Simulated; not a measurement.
# Timings for GeNH4SOCl: PBE and PBE0

GeNH4SOCl (SMILES [NH2][Ge]([OH])([SH])[Cl]) has 9 atoms, and is taken here as neutral and with spin multiplicity 1. A geometry optimisation at the PBE0-D4/def2-SVPD level (167 basis functions) needed 3.6 min, on 1 thread of an Arm Neoverse V2. Every run below took under five minutes.

Neighbour distances at the start include: Ge–Cl 2.17 Å, Ge–S 2.23 Å, Ge–O 1.81 Å, Ge–N 1.83 Å. Geometry optimisations, run with an electronic-structure code. Settings: def2-SVPD (167 functions). Hardware for each run: 1 thread of an Arm Neoverse V2.

| Method | Energy (hartree) | Dipole (D) | Wall time |
| --- | --- | --- | --- |
| PBE-D4 | −3066.48435 | 2.91 | 44 s |
| PBE0-D4 | −3066.60935 | 3.04 | 3.6 min |

No cost ratio is given, because of possibly different numbers of steps.

The PBE0-D4 run was launched with `dft run input.yaml --threads 1 --pin off --max-ram 2560MiB --backend cpu --events-out ev --progress --plain --runs-dir out`.

Each time is the wall time of a single run on a shared host, where other jobs can slow it. The program was a development build of December 2026, and later builds may differ in speed. Unless noted, its times include a search for a lower state from other starts. Results belong to these settings; their convergence is not shown here.
